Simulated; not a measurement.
# How long does ωB97M-V take for TaN2H3F2?

TaN2H3F2 has 8 atoms, and is taken here with a charge of +1 and with spin multiplicity 2. A run at the ωB97M-V/x2c-TZVPPall level (263 basis functions) finished in 1.7 min, on 4 threads of an Arm Neoverse V1. Every run below took under five minutes.

Neighbour distances: Ta–F 1.90 Å, Ta–N 1.76 to 1.96 Å, N–H 1.01 to 1.02 Å. Single point, run with an electronic-structure code. Settings: def2-TZVPD (224 functions); unrestricted; core potential. PBE0 took 26 s on 2 threads of an Arm Neoverse V2. Result: energy −367.68012 hartree.

Another geometry was used too. Neighbour distances: Ta–F 1.89 Å, Ta–N 1.76 to 1.96 Å, N–H 1.01 Å. Single point with forces, run with an electronic-structure code. Settings: x2c-TZVPPall (263 functions); unrestricted; scalar-relativistic. ωB97M-V took 1.7 min on 4 threads of an Arm Neoverse V1. Result: energy −15915.62038 hartree.

The ωB97M-V/x2c-TZVPPall run was launched with `dft run in.yaml --threads 4 --pin off --events-out ev --progress --plain --max-ram 10444MiB`.

Times are wall-clock times, each measured once on a shared host, where other jobs can slow it. The times of the program are those of a development build of December 2026. Unless noted, its times include a search for a lower state from other starts. Results belong to these settings; their convergence is not shown here.
